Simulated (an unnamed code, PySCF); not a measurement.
# What CCSD(T) cost for C3H6Ge

C3H6Ge (SMILES C#C[CH2][GeH3]) has 10 atoms, and is taken here as neutral and with spin multiplicity 1. A run at the CCSD(T)/def2-SVP level (104 basis functions) finished in 6.9 s in the unnamed code, on 2 threads of an Intel Xeon at 2.7 GHz.

Neighbour distances: Ge–C 1.98 Å, C–C 1.21 to 1.45 Å, Ge–H 1.54 Å, C–H 1.07 to 1.10 Å. NMR calculations, computed with PySCF 2.14.0 (with in-house routines). Settings: pcSseg-2 (255 functions); density fitting.

| Method | Mean C shielding (ppm) | Mean H shielding (ppm) | HOMO–LUMO gap (eV) |
| --- | --- | --- | --- |
| KT2 | 133.3 | 28.17 | 5.71 |
| PBE | 126.0 | 28.23 | 5.80 |
| B3LYP | 126.0 | 28.50 | 7.18 |
| PBE0 | 130.0 | 28.36 | 7.67 |

Another geometry was used too. Neighbour distances: Ge–C 1.98 Å, C–C 1.22 to 1.45 Å, Ge–H 1.53 to 1.54 Å, C–H 1.07 to 1.10 Å. Single points, computed with the unnamed code. Each run used 2 threads of an Intel Xeon at 2.7 GHz.

| Method | Basis | Energy (hartree) | Correlation energy (hartree) | Wall time | Notes |
| --- | --- | --- | --- | --- | --- |
| MP2 | def2-TZVPP (225 functions) | −2193.17532 | −0.74248 | 4.5 s | 12 frozen orbitals |
| CCSD(T) | def2-SVP (104 functions) | −2192.72719 | −0.68814 | 6.9 s | 12 frozen orbitals |

No cost ratio is given, since the runs differ in settings.

Another geometry was used too. Neighbour distances: Ge–C 1.98 Å, C–C 1.20 to 1.44 Å, Ge–H 1.49 to 1.50 Å, C–H 1.05 to 1.09 Å. Single point, computed with the unnamed code. Settings: def2-SVP (104 functions); no search from other starts. r²SCAN-D4 took 1.8 s on 2 threads of an Intel Xeon at 2.7 GHz. Result: energy −2194.41686 hartree.

The CCSD(T)/def2-SVP run was launched with `dft run input.yaml --threads 2 --pin off --max-ram 4350MiB --events-out events.jsonl --progress --plain --runs-dir runs`.

Times are wall-clock times, each measured once on a shared host, where other jobs can slow it. The unnamed code was a development build of December 2026, and later builds may differ in speed. Unless noted, its times include a search for a lower state from other starts. Results belong to these settings; their convergence is not shown here.
